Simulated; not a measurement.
# How long does r²SCAN take for Si3H2ClF?

Si3H2ClF (SMILES F[SiH2][Si+]=[Si]Cl) has 7 atoms, and is taken here with a charge of +1 and with spin multiplicity 2. A run at the r²SCAN-D4/def2-SVP level (96 basis functions) took 5.1 s, on 2 threads of an Intel Xeon Platinum 8259CL (Cascade Lake). Every run below took under ten seconds.

Neighbour distances: Si–Cl 1.97 Å, Si–Si 2.21 to 2.38 Å, Si–F 1.61 Å, Si–H 1.45 to 1.46 Å. Single points, run with an electronic-structure code. Settings: unrestricted. Each run used 2 threads of an Intel Xeon Platinum 8259CL (Cascade Lake).
- r²SCAN-D4 (def2-SVP, 96 functions; no search from other starts): 5.1 s; energy −1428.78064 hartree
- HF (STO-3G, 43 functions): 2.4 s; energy −1410.36475 hartree

No ratio is drawn from the two times, since the runs differ in settings. ⟨S²⟩ of the unrestricted determinant reaches 1.45, against 0.75 for a pure spin state.

The r²SCAN-D4/def2-SVP run was launched with `dft run input.yaml --threads 2 --pin off --max-ram 4350MiB --events-out events.jsonl --progress --plain --runs-dir runs`.

Each time is the wall time of a single run on a host shared with other jobs, which makes it rough. The program was a development build of December 2026, and later builds may differ in speed. Unless noted, its times include a search for a lower state from other starts. The results hold for the settings shown, and need not be converged.
